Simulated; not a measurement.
# C2H8BSe at 2 levels of theory: results, times and hardware

C2H8BSe (SMILES CCB[SeH2+]) has 12 atoms, and is taken here with a charge of +1 and with spin multiplicity 1. A run at the r²SCAN-D4/def2-SVP level (114 basis functions) finished in 3.6 s, on 2 threads of an Intel Xeon at 2.5 GHz (Skylake/Cascade Lake).

Neighbour distances include: B–Se 2.01 Å, C–C 1.53 Å, B–C 1.54 Å, Se–H 1.45 Å. Single points, run with an electronic-structure code. Each run used 2 threads of an Intel Xeon at 2.5 GHz (Skylake/Cascade Lake).

| Method | Basis | Energy (hartree) | Wall time | Notes |
| --- | --- | --- | --- | --- |
| r²SCAN-D4 | def2-SVP (114 functions) | −2506.69009 | 3.6 s | no search from other starts |
| HF | STO-3G (41 functions) | −2477.19215 | 0.63 s |  |

No cost ratio is given, since the runs differ in settings.

The r²SCAN-D4/def2-SVP run was launched with `dft run input.yaml --threads 2 --pin off --max-ram 4350MiB --events-out events.jsonl --progress --plain --runs-dir runs`.

Times are wall-clock times, each measured once on a host shared with other jobs, which makes it rough. The times of the program are those of a development build of December 2026. Unless noted, its times include a search for a lower state from other starts. The results hold for the settings shown, and need not be converged.
